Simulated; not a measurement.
# What PBEsol and HSE06 cost for Pb33S32

The system is a supercell of composition Pb33S32 with a charge of −1 per cell. A run at the HSE06 level (65 atoms, 1×1×1 shifted k mesh) needed 74 s, on one NVIDIA GB200 GPU and 8 threads of an Arm Neoverse V2. Every run below took under five minutes.

Cell: 65 atoms, edges of 11.800 Å, angles of 90°, 25.28 Å³ per atom. Single point with forces, populations and analysis of states, computed with an electronic-structure code. Settings: plane waves to 420 eV with PAW; a 1×1×1 shifted k mesh; spin-polarised; symmetry off. HSE06 took 74 s on one NVIDIA GB200 GPU and 8 threads of an Arm Neoverse V2. Result: largest force 0.143 eV/Å.

At one k point in this cell, the results of HSE06 may be off.

Starting cell: 65 atoms, edges of 11.800 Å, angles of 90°, 25.28 Å³ per atom. Its atoms' positions may differ from those above. Relaxation of the atoms, computed with an electronic-structure code. Further output: populations. Settings: plane waves to 420 eV with PAW; a 1×1×1 shifted k mesh; spin-polarised; symmetry off. PBEsol took 16 s on one NVIDIA GB200 GPU and 8 threads of an Arm Neoverse V2. Result: no gap.

The HSE06 run was launched with `dft run in.yaml --threads 8 --pin off --max-ram 118750MiB --runs-dir r --events-out ev --progress --plain --backend cuda --devices 0, --max-vram 170GiB`.

Times are wall-clock times, each measured once on a shared host, where other jobs can slow it. Other jobs may have used the GPU too. The times of the program are those of a development build of December 2026. With spin, its times can include a search for a lower state. The 1×1×1 mesh is coarse, and a denser one would cost more. Some runs may not have reached the lowest state. Results belong to these settings; their convergence is not shown here.
